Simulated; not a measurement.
C4H4BrNO: results and run times by method

C4H4BrNO (SMILES Cc1oncc1Br) has 11 atoms, and is taken here as neutral and with spin multiplicity 1. A run at the r²SCAN-D4/def2-SVP level (136 basis functions) finished in 1.6 s, on 4 threads of an Arm Neoverse V2. Every run below took under ten seconds.

Neighbour distances include: C–Br 1.88 Å, N–O 1.35 Å, C–O 1.34 Å, C–N 1.30 Å. Single points, computed with an electronic-structure code. Each run used 4 threads of an Arm Neoverse V2.

Method     Basis                     Energy (hartree)  Wall time  Notes
r²SCAN-D4  def2-SVP (136 functions)  −2858.22282       1.6 s      no search from other starts
HF         STO-3G (52 functions)     −2824.16984       0.20 s

No cost ratio is given, since the runs differ in settings.

The r²SCAN-D4/def2-SVP run was launched with:
    dft run input.yaml --threads 4 --pin off --max-ram 7830MiB --events-out events.jsonl --progress --plain --runs-dir runs

Times are wall-clock times, each measured once on a shared host, where other jobs can slow it. The program was a development build of December 2026, and later builds may differ in speed. Unless noted, its times include a search for a lower state from other starts. The results hold for the settings shown, and need not be converged.
